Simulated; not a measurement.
# Timings for C2H4FSi: PBE, CCSD(T) and more

C2H4FSi has 8 atoms, and is taken here with a charge of +1 and with spin multiplicity 1. A run at the CCSD(T)/def2-TZVPP level (191 basis functions) needed 49 s, on 2 threads of an Arm Neoverse V1. Every run below took under a minute.

Neighbour distances include: Si–F 1.87 Å, C–F 1.48 Å, C–C 1.30 Å, Si–H 1.51 Å. Single points, computed with an electronic-structure code. Settings: def2-TZVPP (191 functions). Each run used 2 threads of an Arm Neoverse V1.
- PBE-D4: 2.1 s; energy −467.30115 hartree
- r²SCAN-D4: 4.1 s; energy −467.52332 hartree
- B3LYP-D4: 2.6 s; energy −467.68416 hartree
- PBE0-D4: 2.6 s; energy −467.33073 hartree, HOMO–LUMO gap 4.69 eV
- ωB97M-V: 8.5 s; energy −467.57124 hartree
- CCSD(T) (8 frozen orbitals): 49 s; energy −466.88003 hartree, correlation energy −0.71729 hartree

At the same numerical settings on the same kind of machine, r²SCAN-D4 took about 2.0 times as long as PBE-D4, ωB97M-V about 4.1 times and CCSD(T) about 24 times.

The CCSD(T) run was launched with `dft run in.yaml --threads 2 --pin off --events-out ev --progress --plain --max-ram 4352MiB`.

Times are wall-clock times, each measured once on a host shared with other jobs, which makes it rough. The program was a development build of December 2026, and later builds may differ in speed. Unless noted, its times include a search for a lower state from other starts. Results belong to these settings; their convergence is not shown here.
